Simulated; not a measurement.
# What MP2 and CCSD(T) cost for CH9B2NSi

CH9B2NSi has 14 atoms, and is taken here as neutral and with spin multiplicity 3, which need not be its ground state. A run at the CCSD(T)/def2-SVP level (119 basis functions) needed 45 s, on 2 threads of an Intel Xeon at 2.7 GHz. Every run below took under a minute.

Neighbour distances include: Si–C 1.97 Å, B–Si 2.15 Å, B–N 1.41 to 1.45 Å, B–C 1.76 Å. Single points, run with an electronic-structure code. Settings: unrestricted. Hardware for each run: 2 threads of an Intel Xeon at 2.7 GHz.
- MP2 (def2-TZVPP, 292 functions; 9 frozen orbitals): 12 s; energy −436.54290 hartree, correlation energy −0.70137 hartree
- CCSD(T) (def2-SVP, 119 functions; 9 frozen orbitals): 45 s; energy −436.23781 hartree, correlation energy −0.66552 hartree

No cost ratio is given, since the runs differ in settings.

The CCSD(T)/def2-SVP run was launched with `dft run input.yaml --threads 2 --pin off --max-ram 4350MiB --events-out events.jsonl --progress --plain --runs-dir runs`.

Times are wall-clock times, each measured once on a shared host, where other jobs can slow it. The times of the program are those of a development build of December 2026. Unless noted, its times include a search for a lower state from other starts. The results hold for the settings shown, and need not be converged.
